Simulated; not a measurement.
# How long does HSE06 take for TiS2?

The system is a crystal of composition TiS2. A run at the HSE06 level (3 atoms, 6×6×6 k mesh) took 4.5 min, on 2 threads of an Intel Xeon at 2.5 GHz (Skylake/Cascade Lake). Every run below took under five minutes.

Cell: 3 atoms, space group Fm-3m, edges of 4.235 Å, angles of 60°, 17.90 Å³ per atom. Single points with forces and stress, run with an electronic-structure code. Settings: a 6×6×6 k mesh; no spin polarisation.

| Method | Basis | Gap (eV) | Pressure (GPa) | Wall time | Hardware | Notes |
| --- | --- | --- | --- | --- | --- | --- |
| PBE | PAW, 420 eV | none | 0.7 | 0.79 s | 4 threads, Arm Neoverse N1 |  |
| r²SCAN | PAW, 500 eV | none | 0.0 | 1.9 s | 2 threads, Arm Neoverse V1 |  |
| HSE06 | PAW, 420 eV | none | −1.8 | 4.5 min | 2 threads, Intel Xeon at 2.5 GHz (Skylake/Cascade Lake) | also bands on a path |
| PBE0 | PAW, 420 eV | none | −1.3 | 2.0 min | 2 threads, Intel Xeon at 2.5 GHz (Skylake/Cascade Lake) |  |

No ratio to PBE is drawn for r²SCAN, HSE06 or PBE0, since the runs differ in hardware or settings.

The starting cell is the same as above. Relaxation of cell and atoms, computed with an electronic-structure code. Settings: plane waves to 420 eV with PAW; a 4×4×4 k mesh; no spin polarisation. HSE06 took 1.7 min on 2 threads of an Intel Xeon at 2.5 GHz (Skylake/Cascade Lake). Result: relaxed volume 17.49 Å³/atom, no gap.

Starting cell: 3 atoms, space group Fm-3m, edges of 4.244 Å, angles of 60°, 18.02 Å³ per atom. Relaxations of cell and atoms, computed with an electronic-structure code. Settings: a 6×6×6 k mesh; no spin polarisation. Hardware for each run: 2 threads of an Intel Xeon at 2.5 GHz (Skylake/Cascade Lake).

| Method | Basis | Relaxed volume (Å³/atom) | Gap (eV) | Wall time |
| --- | --- | --- | --- | --- |
| LDA | PAW, 420 eV | 16.90 | none | 6.4 s |
| r²SCAN | PAW, 500 eV | 17.90 | none | 14 s |

No ratio is drawn from the two times, since the runs differ in settings.

The HSE06 (single point) run was launched with `dft run input.yaml --threads 2 --pin off --max-ram 2211MiB --backend cpu --events-out ev --progress --plain --runs-dir out`.

Times are wall-clock times, each measured once on a host shared with other jobs, which makes it rough. The times of the program are those of a development build of December 2026. The 4×4×4 mesh is coarse, and a denser one would cost more. Results belong to these settings; their convergence is not shown here.
